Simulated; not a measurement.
What PBE and CCSD(T) cost for ScO3

ScO3 has 4 atoms, and is taken here as neutral and with spin multiplicity 4, which need not be its ground state. A run at the CCSD(T)/def2-TZVPP level (157 basis functions) finished in 2.5 min, on 4 threads of an Arm Neoverse V1, building on an earlier run.

Neighbour distances: Sc–O 1.79 to 2.20 Å, O–O 1.29 Å. Single points, computed with an electronic-structure code. Settings: unrestricted; no search from other starts. Each one ran with 4 threads of an Arm Neoverse V1.

Method      Basis                       Energy (hartree)  Correlation energy (hartree)  Wall time  Notes
LDA         def2-TZVP (138 functions)   −982.84423        –                             1.1 s      started from an earlier run
PBE-D4      def2-TZVP (138 functions)   −985.93376        –                             2.3 s      started from an earlier run
r²SCAN-D4   def2-TZVP (138 functions)   −986.22811        –                             6.0 s      started from an earlier run
HF          STO-3G (33 functions)       −973.71278        –                             0.31 s
BHLYP-D4    def2-TZVP (138 functions)   −986.21839        –                             7.5 s      started from an earlier run
PBE0-D4     def2-TZVP (138 functions)   −985.92498        –                             3.3 s      started from an earlier run
r²SCAN0-D4  def2-TZVP (138 functions)   −986.15499        –                             13 s       started from an earlier run
PBE-QIDH    def2-TZVP (138 functions)   −985.74909        –                             6.0 s      8 frozen orbitals; started from an earlier run
MP2         def2-TZVP (138 functions)   −985.24833        −0.89581                      2.1 s      8 frozen orbitals; started from an earlier run
RPA@PBE     def2-TZVP (138 functions)   −985.71455        −1.51175                      3.4 s      8 frozen orbitals; started from an earlier run
CCSD(T)     def2-TZVPP (157 functions)  −985.33844        −0.98177                      2.5 min    8 frozen orbitals; started from an earlier run

No ratio to PBE-D4/def2-TZVP is drawn for the higher levels, because of different settings or a start from an earlier run. The T1 diagnostic reaches 0.047, so coupled cluster is less dependable here than usual.

The CCSD(T)/def2-TZVPP run was launched with:
    dft run in.yaml --threads 4 --pin off --events-out ev --progress --plain --max-ram 3916MiB

Times are wall-clock times, each measured once on a shared host, where other jobs can slow it. The program was a development build of December 2026, and later builds may differ in speed. Results belong to these settings; their convergence is not shown here.
